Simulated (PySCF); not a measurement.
# The cost of calculations on C13H7ClFNOSe

C13H7ClFNOSe (SMILES O=c1c2ccccc2[se]n1-c1ccc(F)cc1Cl) has 25 atoms, and is taken here as neutral and with spin multiplicity 1. An NMR calculation at the B3LYP/pcSseg-1 level (372 basis functions) finished in 5.6 min in PySCF, on 1 thread of an AMD EPYC 9R14 (Zen 4).

Neighbour distances include: N–Se 1.89 Å, C–Se 1.88 Å, C–Cl 1.72 Å, C–F 1.34 Å. NMR calculations, computed with PySCF 2.14.0 (with in-house routines). Settings: pcSseg-1 (372 functions); density fitting. Each run used 1 thread of an AMD EPYC 9R14 (Zen 4).

| Method | Mean C shielding (ppm) | Mean H shielding (ppm) | HOMO–LUMO gap (eV) | Wall time |
| --- | --- | --- | --- | --- |
| PBE | 46.5 | 23.87 | 2.75 | 6.4 min |
| B3LYP | 42.1 | 24.02 | 4.21 | 5.6 min |
| PBE0 | 48.1 | 23.75 | 4.58 | 8.2 min |

No ratio to PBE is drawn for B3LYP or PBE0, because of possibly different loads on the hosts. A busy host probably lengthened the runs of PBE, B3LYP and PBE0.

Each time is the wall time of a single run on a host shared with other jobs, which makes it rough. The results hold for the settings shown, and need not be converged.
